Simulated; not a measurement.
# Timings for MgAlH2: PBE, CCSD(T) and more

MgAlH2 has 4 atoms, and is taken here as neutral and with spin multiplicity 2. A run at the CCSD(T)/def2-TZVPP level (102 basis functions) needed 11 s, on 2 threads of an Arm Neoverse N1. Every run below took under a minute.

Neighbour distances: Mg–Al 2.84 Å, Al–H 1.87 Å, Mg–H 1.71 to 1.89 Å. Single points, run with an electronic-structure code. Settings: def2-TZVPP (102 functions); unrestricted. Each one ran with 2 threads of an Arm Neoverse N1.
- PBE-D4: 4.8 s; energy −443.37467 hartree
- r²SCAN-D4: 17 s; energy −443.57871 hartree
- B3LYP-D4: 3.1 s; energy −443.68986 hartree
- PBE0-D4: 3.2 s; energy −443.41568 hartree
- ωB97M-V: 13 s; energy −443.59468 hartree
- CCSD(T) (6 frozen orbitals): 11 s; energy −442.93386 hartree, correlation energy −0.30360 hartree

No ratio to PBE-D4 is drawn for the higher levels, because of different settings or searches for a lower state.

The CCSD(T) run was launched with `dft run in.yaml --threads 2 --pin off --events-out ev --progress --plain --max-ram 4352MiB`.

Times are wall-clock times, each measured once on a host shared with other jobs, which makes it rough. The program was a development build of December 2026, and later builds may differ in speed. Unless noted, its times include a search for a lower state from other starts. The results hold for the settings shown, and need not be converged.
